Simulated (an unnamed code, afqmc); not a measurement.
# Timings for CAlF: PBE, CCSD(T) and more

CAlF has 3 atoms, and is taken here as neutral and with spin multiplicity 3, which need not be its ground state. A run at the CCSD(T)/def2-QZVPP level (184 basis functions) finished in 59 s in the unnamed code, on 4 threads of an Arm Neoverse V2.

Neighbour distances: Al–F 1.64 Å, Al–C 1.94 Å. Single points, run with the unnamed code.

| Method | Basis | Energy (hartree) | Correlation energy (hartree) | Dipole (D) | Wall time | Hardware | Notes |
| --- | --- | --- | --- | --- | --- | --- | --- |
| BLYP | cc-pVDZ (46 functions) | −380.23449 | – | – | 0.87 s | 1 thread, Arm Neoverse V2 | unrestricted |
| PBE | cc-pVDZ (46 functions) | −379.96400 | – | – | 0.84 s | 1 thread, Arm Neoverse V2 | unrestricted |
| r²SCAN | cc-pVDZ (46 functions) | −380.15380 | – | 1.59 | 2.9 s | 1 thread, Arm Neoverse V2 | unrestricted; also forces |
| HF | cc-pVDZ (46 functions) | −379.12294 | – | – | 1.4 s | 1 thread, Arm Neoverse V2 | unrestricted |
| B3LYP | cc-pVDZ (46 functions) | −380.26262 | – | – | 1.3 s | 1 thread, Arm Neoverse V2 | unrestricted |
| PBE0 | cc-pVDZ (46 functions) | −379.98388 | – | 1.58 | 1.5 s | 1 thread, Arm Neoverse V2 | unrestricted; also forces |
| ωB97M-V | cc-pVDZ (46 functions) | −380.19286 | – | 1.62 | 6.5 s | 1 thread, Arm Neoverse V2 | unrestricted; also forces |
| B2PLYP | cc-pVDZ (46 functions) | −380.01467 | – | – | 2.3 s | 1 thread, Arm Neoverse V2 | 7 frozen orbitals; unrestricted |
| MP2 | cc-pVDZ (46 functions) | −379.43593 | −0.31299 | – | 1.3 s | 1 thread, Arm Neoverse V2 | 7 frozen orbitals; unrestricted |
| RPA@PBE | cc-pVDZ (46 functions) | −379.62620 | −0.53797 | – | 1.3 s | 1 thread, Arm Neoverse V2 | 7 frozen orbitals; unrestricted |
| SC-NEVPT2(8,6) | STO-3G (19 functions) | −374.34380 | – | – | 0.21 s | 1 thread, Arm Neoverse V2 | frozen core; restricted open-shell; no search from other starts |
| CCSD(T) | def2-TZVPP (104 functions) | −379.64080 | −0.45153 | – | 11 s | 1 × NVIDIA H100 + 2 threads, AMD EPYC 7R13 (Zen 3) | 7 frozen orbitals; unrestricted |
| CCSD(T) | def2-QZVPP (184 functions) | −379.68837 | −0.48615 | – | 59 s | 4 threads, Arm Neoverse V2 | 7 frozen orbitals; unrestricted |
| BCCD(T) | cc-pVDZ (46 functions) | −379.47909 | −0.35615 | – | 6.0 s | 1 thread, Arm Neoverse V2 | 7 frozen orbitals; unrestricted |
| CCSDT(Q) | cc-pVDZ (46 functions) | −379.48242 | −0.35947 | – | 41 s | 1 thread, Arm Neoverse V2 | 7 frozen orbitals; unrestricted |

No ratio to PBE/cc-pVDZ is drawn for the higher levels, because of different hardware or settings or searches for a lower state. ⟨S²⟩ of the unrestricted determinant reaches 2.42, against 2.00 for a pure spin state. MP2/cc-pVDZ gives 88 % of the correlation energy of BCCD(T)/cc-pVDZ. The T1 diagnostic reaches 0.081, so coupled cluster is less dependable here than usual.

Another geometry was used too. Neighbour distances: Al–F 1.64 Å, Al–C 1.56 Å. The geometry need not be a minimum. Single point, run with afqmc (an in-house AFQMC program). Settings: cc-pVDZ (46 functions); unrestricted; 14 correlated electrons; integrals made beforehand. AFQMC/HF (phaseless, with the HF trial state; statistical error 3.64 millihartree) result: energy −379.39945 hartree.

The CCSD(T)/def2-QZVPP run was launched with `dft run in.yaml --threads 4 --pin off --events-out ev --progress --plain --max-ram 9574MiB`.

Each time is the wall time of a single run on a host shared with other jobs, which makes it rough. Other jobs may have used the GPU too. The unnamed code was a development build of December 2026, and later builds may differ in speed. Unless noted, its times include a search for a lower state from other starts. The results hold for the settings shown, and need not be converged.
